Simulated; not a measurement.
# SnF3: results and run times by method

SnF3 has 4 atoms, and is taken here with a charge of −1 and with spin multiplicity 3, which need not be its ground state. A run at the RPA@PBE/def2-TZVPD level (176 basis functions) finished in 5.0 s, on 4 threads of an Arm Neoverse V1, building on an earlier run. Every run below took under ten seconds.

Neighbour distances: Sn–F 2.06 Å. Single points, computed with an electronic-structure code. Settings: unrestricted; no search from other starts. Hardware for each run: 4 threads of an Arm Neoverse V1.

| Method | Basis | Energy (hartree) | Correlation energy (hartree) | Wall time | Notes |
| --- | --- | --- | --- | --- | --- |
| BLYP-D4 | def2-TZVPD (176 functions) | −514.02459 | – | 2.7 s | core potential; started from an earlier run |
| PBE-D4 | def2-TZVPD (176 functions) | −513.80340 | – | 2.2 s | core potential; started from an earlier run |
| r²SCAN-D4 | def2-TZVPD (176 functions) | −514.03639 | – | 5.5 s | core potential; started from an earlier run |
| HF | STO-3G (42 functions) | −6257.13645 | – | 0.30 s |  |
| HSE06-D4 | def2-TZVPD (176 functions) | −513.77834 | – | 3.6 s | core potential; started from an earlier run |
| PBE0-D4 | def2-TZVPD (176 functions) | −513.79188 | – | 3.3 s | core potential; started from an earlier run |
| r²SCAN0-D4 | def2-TZVPD (176 functions) | −513.95634 | – | 6.5 s | core potential; started from an earlier run |
| B2PLYP | def2-TZVPD (176 functions) | −513.71141 | – | 4.9 s | 7 frozen orbitals; core potential; started from an earlier run |
| MP2 | def2-TZVPD (176 functions) | −512.96039 | −1.07555 | 3.0 s | 7 frozen orbitals; core potential; started from an earlier run |
| RPA@PBE | def2-TZVPD (176 functions) | −513.38447 | −1.58130 | 5.0 s | 7 frozen orbitals; core potential; started from an earlier run |

No ratio to PBE-D4/def2-TZVPD is drawn for the higher levels, because of a start from an earlier run. The highest filled level lies above zero in at least one run, where the extra charge is then held only by the finite basis.

The RPA@PBE/def2-TZVPD run was launched with `dft run in.yaml --threads 4 --pin off --events-out ev --progress --plain --max-ram 3916MiB`.

Times are wall-clock times, each measured once on a shared host, where other jobs can slow it. The times of the program are those of a development build of December 2026. The results hold for the settings shown, and need not be converged.
